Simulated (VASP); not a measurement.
# How long does r²SCAN take for BaGa2H2?

The system is a crystal of composition BaGa2H2. A relaxation of cell and atoms at the r²SCAN level (5 atoms, 8×8×7 k mesh) needed 33 min in VASP, with 1 MPI rank on an Intel Xeon.

Starting cell: 5 atoms, space group P-3m1, edges of 4.529, 4.529 and 4.899 Å, angles of 90°, 90° and 120°, 17.40 Å³ per atom. Relaxations of cell and atoms, run with VASP 6.6.1. Settings: no spin polarisation. Each run used 1 MPI rank on an Intel Xeon.
- LDA (plane waves to 500 eV with PAW (Ba_sv, Ga_d, H); 7×7×5 mesh): 2.4 min; relaxed volume 16.37 Å³/atom, no gap
- PBEsol (plane waves to 500 eV with PAW (Ba_sv, Ga_d, H); 7×7×5 mesh): 3.4 min; relaxed volume 16.88 Å³/atom, no gap
- r²SCAN (plane waves to 600 eV with PAW (Ba_sv, Ga_d, H); 8×8×7 mesh): 33 min; relaxed volume 17.68 Å³/atom, no gap

No ratio to LDA is drawn for r²SCAN, since the runs differ in settings. The time of r²SCAN includes a first step with PBE, which took 58 s.

Each step of the r²SCAN run was launched with `mpirun -np 1 vasp_std > vasp.out`.

Times are wall-clock times, each measured once on a shared host, where other jobs can slow it. The results hold for the settings shown, and need not be converged.
